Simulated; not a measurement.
# How long does CCSD(T) take for C2H4OS?

C2H4OS has 8 atoms, and is taken here as neutral and with spin multiplicity 1. A run at the CCSD(T)/def2-TZVPP level (191 basis functions) finished in 46 s, on 2 threads of an Arm Neoverse V2. Every run below took under a minute.

Neighbour distances include: S–O 1.66 Å, C–S 1.74 Å, C–C 1.33 Å, O–H 0.96 Å. Single points, computed with an electronic-structure code. Settings: def2-TZVPP (191 functions). Hardware for each run: 2 threads of an Arm Neoverse V2.

| Method | Energy (hartree) | Correlation energy (hartree) | HOMO–LUMO gap (eV) | Wall time | Notes |
| --- | --- | --- | --- | --- | --- |
| PBE-D4 | −551.71616 | – | – | 1.5 s |  |
| r²SCAN-D4 | −551.95040 | – | – | 3.2 s |  |
| B3LYP-D4 | −552.09300 | – | – | 2.2 s |  |
| PBE0-D4 | −551.75048 | – | 5.60 | 1.9 s |  |
| ωB97M-V | −551.98005 | – | – | 6.5 s |  |
| CCSD(T) | −551.28627 | −0.80634 | – | 46 s | 8 frozen orbitals |

At the same numerical settings on the same kind of machine, r²SCAN-D4 took about 2.1 times as long as PBE-D4, ωB97M-V about 4.3 times and CCSD(T) about 31 times.

The CCSD(T) run was launched with `dft run in.yaml --threads 2 --pin off --events-out ev --progress --plain --max-ram 4352MiB`.

Each time is the wall time of a single run on a shared host, where other jobs can slow it. The program was a development build of December 2026, and later builds may differ in speed. Unless noted, its times include a search for a lower state from other starts. Results belong to these settings; their convergence is not shown here.
